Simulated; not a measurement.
# C3H4Mg: results and run times by method

C3H4Mg has 8 atoms, and is taken here as neutral and with spin multiplicity 1. A run at the r²SCAN-D4/def2-SVP level (80 basis functions) took 2.7 s, on 2 threads of an Intel Xeon at 2.5 GHz (Skylake/Cascade Lake). Every run below took under ten seconds.

Neighbour distances: Mg–C 2.05 Å, C–C 1.49 to 1.51 Å, C–H 1.08 to 1.09 Å. Single points, computed with an electronic-structure code. Each run used 2 threads of an Intel Xeon at 2.5 GHz (Skylake/Cascade Lake).

| Method | Basis | Energy (hartree) | HOMO–LUMO gap (eV) | Wall time | Notes |
| --- | --- | --- | --- | --- | --- |
| r²SCAN-D4 | def2-SVP (80 functions) | −316.38418 | 0.95 | 2.7 s | no search from other starts |
| HF | STO-3G (28 functions) | −311.42746 | – | 0.31 s |  |

No cost ratio is given, since the runs differ in settings.

The r²SCAN-D4/def2-SVP run was launched with `dft run input.yaml --threads 2 --pin off --max-ram 4350MiB --events-out events.jsonl --progress --plain --runs-dir runs`.

Times are wall-clock times, each measured once on a host shared with other jobs, which makes it rough. The times of the program are those of a development build of December 2026. Unless noted, its times include a search for a lower state from other starts. The results hold for the settings shown, and need not be converged.
